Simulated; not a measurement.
# What HF and r²SCAN cost for GeSi2H3F

GeSi2H3F (SMILES [F][Ge]#[Si][SiH3]) has 7 atoms, and is taken here as neutral and with spin multiplicity 1. A run at the r²SCAN-D4/def2-SVP level (97 basis functions) needed 2.1 s, on 1 thread of an Intel Xeon Platinum 8488C (Sapphire Rapids).

Neighbour distances: Ge–Si 2.46 Å, Ge–F 1.87 Å, Si–Si 2.34 Å, Si–H 1.47 to 1.48 Å. Single points, computed with an electronic-structure code. Each run used 1 thread of an Intel Xeon Platinum 8488C (Sapphire Rapids).

| Method | Basis | Energy (hartree) | HOMO–LUMO gap (eV) | Wall time | Notes |
| --- | --- | --- | --- | --- | --- |
| r²SCAN-D4 | def2-SVP (97 functions) | −2756.95799 | 1.06 | 2.1 s | no search from other starts |
| HF | STO-3G (44 functions) | −2722.63103 | – | 0.37 s |  |

No cost ratio is given, since the runs differ in settings.

The r²SCAN-D4/def2-SVP run was launched with `dft run input.yaml --threads 1 --pin off --max-ram 2610MiB --events-out events.jsonl --progress --plain --runs-dir runs`.

Times are wall-clock times, each measured once on a shared host, where other jobs can slow it. The program was a development build of December 2026, and later builds may differ in speed. Unless noted, its times include a search for a lower state from other starts. Results belong to these settings; their convergence is not shown here.
